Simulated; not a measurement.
# How long does r²SCAN take for TiRh3?

The system is a crystal of composition TiRh3. A relaxation of cell and atoms at the r²SCAN level (4 atoms, 7×7×7 k mesh) finished in 15 s, on 2 threads of an Arm Neoverse V1. Every run below took under five minutes.

Starting cell: 4 atoms, space group Pm-3m, edges of 3.822 Å, angles of 90°, 13.96 Å³ per atom. Relaxations of cell and atoms, run with an electronic-structure code. Settings: no spin polarisation.
- PBE (plane waves to 420 eV with PAW; 7×7×7 mesh): 7.2 s on 2 threads of an Arm Neoverse V1; relaxed volume 14.25 Å³/atom, no gap
- revPBE (plane waves to 420 eV with PAW; 7×7×7 mesh): 7.1 s on 2 threads of an Arm Neoverse V1; relaxed volume 14.45 Å³/atom, no gap
- r²SCAN (plane waves to 500 eV with PAW; 7×7×7 mesh; also fields on a grid): 15 s on 2 threads of an Arm Neoverse V1; relaxed volume 13.95 Å³/atom, no gap
- r²SCAN (plane waves to 500 eV with PAW; 12×12×12 mesh): 87 s on 1 thread of an Arm Neoverse V1; relaxed volume 13.94 Å³/atom, no gap

No ratio to PBE is drawn for r²SCAN (7×7×7 mesh) or r²SCAN (12×12×12 mesh), since the runs differ in hardware or settings.

The r²SCAN (7×7×7 mesh) run was launched with `dft run input.yaml --threads 2 --pin off --max-ram 5632MiB --backend cpu --events-out ev --progress --plain --runs-dir out`.

Times are wall-clock times, each measured once on a shared host, where other jobs can slow it. The times of the program are those of a development build of December 2026. Results belong to these settings; their convergence is not shown here.
